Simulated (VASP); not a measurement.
# Timings for WTe: PBE, HSE06 and more

The system is a crystal of composition WTe. A run at the HSE06 level (2 atoms, 6×6×6 k mesh) took 52 min in VASP, with 1 MPI rank on an Intel Xeon.

Cell: 2 atoms, space group Pm-3m, edges of 3.339 Å, angles of 90°, 18.61 Å³ per atom. Single points with populations, computed with VASP 6.6.1. Settings: spin-polarised. Hardware for each run: 1 MPI rank on an Intel Xeon.
- PBE (plane waves to 500 eV with PAW (Te, W_sv); 12×12×12 mesh): 36 s; no gap, pressure 0.0 GPa, net moment 0.00 μB
- r²SCAN (plane waves to 550 eV with PAW (Te, W_sv); 12×12×12 mesh): 4.2 min; no gap, pressure −2.9 GPa, net moment 0.00 μB
- HSE06 (plane waves to 400 eV with PAW (Te, W_sv); 6×6×6 mesh): 52 min; no gap, pressure −7.5 GPa, net moment 0.14 μB

No ratio to PBE is drawn for r²SCAN or HSE06, since the runs differ in settings. The times of r²SCAN and HSE06 include a first step with PBE, which took 78 s and 11 s.

Each step of the HSE06 run was launched with `mpirun -np 1 vasp_std > vasp.out`.

Times are wall-clock times, each measured once on a shared host, where other jobs can slow it. The results hold for the settings shown, and need not be converged.
